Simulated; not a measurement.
# C5H8: results and run times by method

C5H8 has 13 atoms, and is taken here with a charge of −1 and with spin multiplicity 2. A run at the CCSD(T)/def2-SVP level (110 basis functions) finished in 94 s, on 1 thread of an Arm Neoverse V2. Every run below took under five minutes.

Neighbour distances: C–C 1.33 to 1.49 Å, C–H 1.08 to 1.09 Å. Single points, computed with an electronic-structure code. Settings: def2-SVP (110 functions); unrestricted. Hardware for each run: 1 thread of an Arm Neoverse V2.

| Method | Energy (hartree) | Correlation energy (hartree) | Wall time | Notes |
| --- | --- | --- | --- | --- |
| MP2 | −194.41804 | −0.68381 | 2.9 s | 5 frozen orbitals |
| CCSD | −194.47624 | −0.74201 | 46 s | 5 frozen orbitals |
| CCSD(T) | −194.50200 | −0.76777 | 94 s | 5 frozen orbitals |

No ratio to MP2 is drawn for CCSD or CCSD(T), because of searches for a lower state. MP2 gives 89 % of the correlation energy of CCSD(T).

Neighbour distances: C–C 1.33 to 1.49 Å, C–H 1.08 to 1.09 Å. Single point with forces, run with an electronic-structure code. Settings: 6-31G* (86 functions); restricted open-shell; scalar-relativistic. LC-ωPBE took 1.1 s on 4 threads of an Arm Neoverse V2. Result: energy −195.16987 hartree.

The CCSD(T)/def2-SVP run was launched with `dft run job.yaml --threads 1 --pin off --max-ram 3480MiB --events-out events.jsonl --progress --plain --runs-dir runs`.

Times are wall-clock times, each measured once on a host shared with other jobs, which makes it rough. The times of the program are those of a development build of December 2026. Unless noted, its times include a search for a lower state from other starts. Results belong to these settings; their convergence is not shown here.
